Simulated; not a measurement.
# C2H5AlCaO at 2 levels of theory: results, times and hardware

C2H5AlCaO has 10 atoms, and is taken here as neutral and with spin multiplicity 1. A run at the r²SCAN-D4/def2-SVP level (109 basis functions) needed 2.3 s, on 2 threads of an Arm Neoverse V2. Every run below took under ten seconds.

Neighbour distances include: Ca–Al 2.69 Å, Ca–O 2.88 Å, Al–O 1.71 Å, C–O 1.32 Å. Single points, run with an electronic-structure code. Each one ran with 2 threads of an Arm Neoverse V2.
- r²SCAN-D4 (def2-SVP, 109 functions; no search from other starts): 2.3 s; energy −1074.00021 hartree
- HF (STO-3G, 42 functions): 0.20 s; energy −1060.48426 hartree

No cost ratio is given, since the runs differ in settings.

The r²SCAN-D4/def2-SVP run was launched with `dft run input.yaml --threads 2 --pin off --max-ram 4350MiB --events-out events.jsonl --progress --plain --runs-dir runs`.

Each time is the wall time of a single run on a host shared with other jobs, which makes it rough. The times of the program are those of a development build of December 2026. Unless noted, its times include a search for a lower state from other starts. Results belong to these settings; their convergence is not shown here.
